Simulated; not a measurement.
# Timings for TaCl2F: PBE and r²SCAN

The system is a crystal of composition TaCl2F. A run at the r²SCAN level (4 atoms, 14×14×14 k mesh) finished in 1.8 min, on 1 thread of an Arm Neoverse V1. Every run below took under five minutes.

Cell: 4 atoms, space group Immm, edges of 7.900 Å, angles of 157.3°, 149.8° and 38.1°, 23.86 Å³ per atom. Single points with forces and stress, run with an electronic-structure code. Settings: a 14×14×14 k mesh; no spin polarisation. Hardware for each run: 1 thread of an Arm Neoverse V1.

| Method | Basis | Gap (eV) | Pressure (GPa) | Largest force (eV/Å) | Wall time | Notes |
| --- | --- | --- | --- | --- | --- | --- |
| PBE | PAW, 420 eV | none | 0.0 | 0.002 | 3.2 min | also bands on a path, DOS, Bader charges, populations and fields on a grid |
| r²SCAN | PAW, 500 eV | none | −1.7 | 0.136 | 1.8 min |  |

No cost ratio is given, since the runs differ in settings.

The r²SCAN run was launched with `dft run input.yaml --threads 1 --pin off --max-ram 2560MiB --backend cpu --events-out ev --progress --plain --runs-dir out`.

Times are wall-clock times, each measured once on a shared host, where other jobs can slow it. The times of the program are those of a development build of December 2026. Results belong to these settings; their convergence is not shown here.
